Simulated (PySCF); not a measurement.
# C4H7F3NO at 2 levels of theory: results, times and hardware

C4H7F3NO (SMILES C[NH+](C)C(=O)C(F)(F)F) has 16 atoms, and is taken here with a charge of +1 and with spin multiplicity 1. A TDDFT calculation at the B3LYP/def2-SVPD level (248 basis functions) finished in 42 s in PySCF, on 1 thread of an Arm Neoverse V1. Every run below took under a minute.

Neighbour distances include: C–F 1.30 to 1.34 Å, C–O 1.17 Å, C–N 1.49 to 1.52 Å, C–C 1.55 Å. TDDFT calculation with polarisability, computed with PySCF 2.14.0 (with in-house routines). Settings: def2-SVPD (248 functions); density fitting. B3LYP (6 singlets) took 42 s on 1 thread of an Arm Neoverse V1. Result: lowest singlet excitation 4.79 eV, HOMO–LUMO gap 6.66 eV.

The geometry is the same as above. Single point, computed with PySCF 2.14.0 (with in-house routines). Settings: def2-TZVP (321 functions); density fitting; continuum solvent, dichloromethane. ωB97X-D3(BJ) took 25 s on 1 thread of an Arm Neoverse V1. Result: energy −586.32566 hartree, HOMO–LUMO gap 12.17 eV.

Each time is the wall time of a single run on a shared host, where other jobs can slow it. Results belong to these settings; their convergence is not shown here.
